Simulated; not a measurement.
# The cost of calculations on MgSiSeO

MgSiSeO (SMILES [O]1[Mg-]2[Se+]=[Si]12) has 4 atoms, and is taken here as neutral and with spin multiplicity 3, which need not be its ground state. A run at the CCSD(T)/def2-TZVPP level (153 basis functions) finished in 4.5 min, on 2 threads of an Arm Neoverse V1. Every run below took under five minutes.

Neighbour distances include: Si–Se 2.20 Å, Mg–Se 2.93 Å, Mg–Si 2.80 Å, Si–O 1.59 Å. Single points, computed with an electronic-structure code. Settings: unrestricted. Each one ran with 2 threads of an Arm Neoverse V1.

| Method | Basis | Energy (hartree) | Correlation energy (hartree) | Dipole (D) | Wall time | Notes |
| --- | --- | --- | --- | --- | --- | --- |
| PBE0 | def2-TZVPD (175 functions) | −2965.87357 | – | 0.74 | 12 s | also forces |
| CCSD(T) | def2-TZVPP (153 functions) | −2964.19098 | −0.80892 | – | 4.5 min | 16 frozen orbitals |

No cost ratio is given, since the runs differ in settings.

Another geometry was used too. Neighbour distances include: Si–Se 2.30 Å, Mg–Se 3.01 Å, Mg–Si 2.90 Å, Si–O 1.54 Å. Single point, computed with an electronic-structure code. Settings: def2-SVP (82 functions); unrestricted; no search from other starts. r²SCAN-D4 took 3.3 s on 2 threads of an Arm Neoverse V1. Result: energy −2965.80399 hartree.

The CCSD(T)/def2-TZVPP run was launched with `dft run input.yaml --threads 2 --pin off --max-ram 4350MiB --events-out events.jsonl --progress --plain --runs-dir runs`.

Each time is the wall time of a single run on a shared host, where other jobs can slow it. The program was a development build of December 2026, and later builds may differ in speed. Unless noted, its times include a search for a lower state from other starts. The results hold for the settings shown, and need not be converged.
